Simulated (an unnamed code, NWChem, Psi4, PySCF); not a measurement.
CNO at 17 levels of theory: results, times and hardware

CNO (SMILES [N]=C=O) has 3 atoms, and is taken here as neutral and with spin multiplicity 4, which need not be its ground state. A run at the CCSD(T)/cc-pVTZ level (90 basis functions) needed 43 s in the unnamed code, on 1 thread of an Arm Neoverse V1.

Neighbour distances: C–O 1.17 Å, C–N 1.22 Å. Single points, run with the unnamed code. Settings: unrestricted.

Method    Basis                   Energy (hartree)  Correlation energy (hartree)  Wall time  Hardware                                        Notes
BLYP      cc-pVTZ (90 functions)  −167.80440        –                             42 s       1 thread, Arm Neoverse V1
PBE       cc-pVTZ (90 functions)  −167.64149        –                             55 s       1 thread, Arm Neoverse V1
r²SCAN    cc-pVTZ (90 functions)  −167.74007        –                             52 s       1 thread, Arm Neoverse V1
HF        cc-pVTZ (90 functions)  −166.97519        –                             6.6 s      1 thread, Arm Neoverse V1
B3LYP     cc-pVTZ (90 functions)  −167.82386        –                             15 s       1 thread, Arm Neoverse V1
PBE0      cc-pVTZ (90 functions)  −167.63573        –                             46 s       1 thread, Arm Neoverse V1
r²SCAN0   cc-pVTZ (90 functions)  −167.71326        –                             48 s       1 thread, Arm Neoverse V1
B2PLYP    cc-pVTZ (90 functions)  −167.70011        –                             42 s       1 thread, Arm Neoverse V1                       3 frozen orbitals
MP2       cc-pVTZ (90 functions)  −167.44995        −0.47475                      9.0 s      1 thread, Arm Neoverse V1                       3 frozen orbitals
RPA@PBE   cc-pVTZ (90 functions)  −167.73005        −0.79910                      2.0 min    1 thread, Arm Neoverse V1                       3 frozen orbitals
CCSD(T)   cc-pVTZ (90 functions)  −167.49672        −0.52152                      43 s       1 thread, Arm Neoverse V1                       3 frozen orbitals
CCSDT     STO-3G (15 functions)   −164.85963        −0.13560                      2.4 s      1 thread, Intel Xeon Platinum 8375C (Ice Lake)  3 frozen orbitals
CCSDT(Q)  STO-3G (15 functions)   −164.86012        −0.13609                      3.6 s      1 thread, Intel Xeon Platinum 8375C (Ice Lake)  3 frozen orbitals
full CI   STO-3G (15 functions)   −164.86023        –                             2.0 s      1 thread, Intel Xeon Platinum 8375C (Ice Lake)  3 frozen orbitals

No ratio to PBE/cc-pVTZ is drawn for the higher levels, because of different hardware or settings or searches for a lower state. MP2/cc-pVTZ gives 91 % of the correlation energy of CCSD(T)/cc-pVTZ.

The geometry is the same as above. Single points, computed with Psi4 1.11. Settings: cc-pVTZ (90 functions); unrestricted.

Method  Energy (hartree)  Correlation energy (hartree)  Dipole (D)  Hardware                                             Notes
PBE     −167.64149        –                             0.26        1 thread, Intel Xeon 6975P-C (Granite Rapids)        also forces
r²SCAN  −167.74008        –                             0.12        1 thread, Intel Xeon 6975P-C (Granite Rapids)        also forces
HF      −166.97519        –                             0.57        1 thread, AMD EPYC 7R43 (Zen 3)                      also forces
PBE0    −167.63573        –                             0.00        1 thread, Intel Xeon 6975P-C (Granite Rapids)
B2PLYP  −167.70012        –                             –           1 thread, Intel Xeon Platinum 8259CL (Cascade Lake)  3 frozen orbitals; density fitting for correlation
MP2     −167.44995        −0.47475                      –           1 thread, AMD EPYC 7R43 (Zen 3)                      3 frozen orbitals
MP3     −167.46395        −0.48875                      –           1 thread, Intel Xeon Platinum 8259CL (Cascade Lake)  3 frozen orbitals
CCSD    −167.47435        −0.49915                      –           1 thread, AMD EPYC 7R43 (Zen 3)                      3 frozen orbitals

MP2 gives 95 % of the correlation energy of CCSD.

The geometry is the same as above. Single points, run with PySCF 2.14.0. Settings: STO-3G (15 functions); unrestricted.

Method   Energy (hartree)  Correlation energy (hartree)  Dipole (D)  Hardware                                               Notes
PBE      −165.32966        –                             0.81        1 thread, Intel Xeon Platinum 8488C (Sapphire Rapids)
r²SCAN   −165.45429        –                             0.75        1 thread, Intel Xeon Platinum 8488C (Sapphire Rapids)
HF       −164.72403        –                             0.59        1 thread, AMD EPYC 9B45 (Zen 5)
B3LYP    −165.49998        –                             0.74        1 thread, Intel Xeon Platinum 8488C (Sapphire Rapids)
B2PLYP   −165.28682        –                             –           1 thread, Intel Xeon Platinum 8488C (Sapphire Rapids)  3 frozen orbitals
MP2      −164.82026        −0.09622                      –           1 thread, Intel Xeon Platinum 8488C (Sapphire Rapids)  3 frozen orbitals
CISD     −164.84895        −0.12492                      –           1 thread, Intel Xeon Platinum 8488C (Sapphire Rapids)  3 frozen orbitals
CCSD(T)  −164.85797        −0.13394                      –           1 thread, Intel Xeon Platinum 8488C (Sapphire Rapids)  3 frozen orbitals
CCSDT    −164.85963        −0.13560                      –           1 thread, Intel Xeon Platinum 8488C (Sapphire Rapids)  3 frozen orbitals

CCSDT lies 1.66 millihartree below CCSD(T).

The geometry is the same as above. Single points, computed with NWChem 7.3.0. Settings: cc-pVTZ (90 functions); unrestricted.

Method  Energy (hartree)  Correlation energy (hartree)  Dipole (D)  Hardware                                               Notes
PBE     −167.64149        –                             –           1 thread, Intel Xeon Platinum 8375C (Ice Lake)
r²SCAN  −167.74007        –                             0.12        1 thread, Intel Xeon Platinum 8375C (Ice Lake)
HF      −166.97519        –                             0.57        1 thread, Intel Xeon 6975P-C (Granite Rapids)
B3LYP   −167.82386        –                             0.09        1 thread, Intel Xeon Platinum 8375C (Ice Lake)
B2PLYP  −167.70011        –                             –           1 thread, Intel Xeon Platinum 8488C (Sapphire Rapids)  3 frozen orbitals
MP2     −167.44995        −0.47475                      –           1 thread, Intel Xeon 6975P-C (Granite Rapids)          3 frozen orbitals

The CCSD(T)/cc-pVTZ run was launched with:
    dft run input.yaml --threads 1 --pin off --max-ram 3480MiB --events-out events.jsonl --progress --plain --runs-dir runs

Each time is the wall time of a single run on a shared host, where other jobs can slow it. The times of the unnamed code are those of a development build of December 2026. Unless noted, its times include a search for a lower state from other starts. Results belong to these settings; their convergence is not shown here.
